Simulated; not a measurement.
# Timings for C2H8GeO2: LDA, CCSD(T) and more

C2H8GeO2 (SMILES C[O][GeH2][O]C) has 13 atoms, and is taken here as neutral and with spin multiplicity 1. A run at the CCSD(T)/def2-TZVPP level (284 basis functions) took 15 min, on 4 threads of an Arm Neoverse N1.

Neighbour distances: Ge–O 1.77 Å, C–O 1.41 Å, Ge–H 1.53 Å, C–H 1.09 to 1.10 Å. Single points, run with an electronic-structure code. Each run used 4 threads of an Arm Neoverse N1.

| Method | Basis | Energy (hartree) | Correlation energy (hartree) | HOMO–LUMO gap (eV) | Dipole (D) | Wall time | Notes |
| --- | --- | --- | --- | --- | --- | --- | --- |
| LDA | def2-TZVPP (284 functions) | −2303.57788 | – | 6.10 | – | 3.2 s |  |
| BLYP-D4 | def2-TZVPP (284 functions) | −2308.58758 | – | 6.26 | – | 4.4 s |  |
| B97M-V | def2-TZVPP (284 functions) | −2308.15729 | – | 6.94 | – | 22 s |  |
| r²SCAN-D4 | def2-TZVPP (284 functions) | −2308.45669 | – | 6.97 | 0.09 | 10 s | also forces |
| BHLYP-D4 | def2-TZVPP (284 functions) | −2308.45333 | – | 11.12 | – | 7.5 s |  |
| HSE06-D4 | def2-TZVPP (284 functions) | −2308.05880 | – | 7.95 | – | 8.0 s |  |
| PBE0-D4 | def2-TZVPP (284 functions) | −2308.07067 | – | 8.73 | – | 7.5 s |  |
| B2PLYP | def2-TZVPP (284 functions) | −2308.04701 | – | – | – | 13 s | 13 frozen orbitals |
| MP2 | def2-QZVPP (557 functions) | −2307.06711 | −1.40957 | – | – | 71 s | 13 frozen orbitals |
| RPA@PBE | def2-TZVPP (284 functions) | −2307.26412 | −1.73944 | – | – | 14 s | 13 frozen orbitals |
| CCSD(T) | def2-TZVPP (284 functions) | −2306.76424 | −1.16038 | – | – | 15 min | 13 frozen orbitals |

On like hardware and at like settings, B2PLYP/def2-TZVPP took about 4.1 times as long as LDA/def2-TZVPP, RPA@PBE/def2-TZVPP about 4.4 times and CCSD(T)/def2-TZVPP about 280 times. No ratio to LDA/def2-TZVPP is drawn for r²SCAN-D4/def2-TZVPP or MP2/def2-QZVPP, since the runs differ in settings.

The CCSD(T)/def2-TZVPP run was launched with `dft run in.yaml --threads 4 --pin off --events-out ev --progress --plain --max-ram 11315MiB`.

Each time is the wall time of a single run on a shared host, where other jobs can slow it. The program was a development build of December 2026, and later builds may differ in speed. Unless noted, its times include a search for a lower state from other starts. The results hold for the settings shown, and need not be converged.
